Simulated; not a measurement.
# GeSi2H4F at 2 levels of theory: results, times and hardware

GeSi2H4F (SMILES [F][Ge]1[SiH2][SiH2]1) has 8 atoms, and is taken here as neutral and with spin multiplicity 2. A run at the r²SCAN-D4/def2-SVP level (102 basis functions) finished in 3.3 s, on 2 threads of an Intel Xeon Platinum 8259CL (Cascade Lake). Every run below took under ten seconds.

Neighbour distances: Ge–Si 2.46 Å, Ge–F 1.87 Å, Si–Si 2.49 Å, Si–H 1.47 to 1.48 Å. Single points, run with an electronic-structure code. Settings: unrestricted. Each one ran with 2 threads of an Intel Xeon Platinum 8259CL (Cascade Lake).
- r²SCAN-D4 (def2-SVP, 102 functions; no search from other starts): 3.3 s; energy −2757.58130 hartree
- HF (STO-3G, 45 functions): 0.63 s; energy −2723.22439 hartree

No ratio is drawn from the two times, since the runs differ in settings.

The r²SCAN-D4/def2-SVP run was launched with `dft run input.yaml --threads 2 --pin off --max-ram 4350MiB --events-out events.jsonl --progress --plain --runs-dir runs`.

Times are wall-clock times, each measured once on a shared host, where other jobs can slow it. The program was a development build of December 2026, and later builds may differ in speed. Unless noted, its times include a search for a lower state from other starts. Results belong to these settings; their convergence is not shown here.
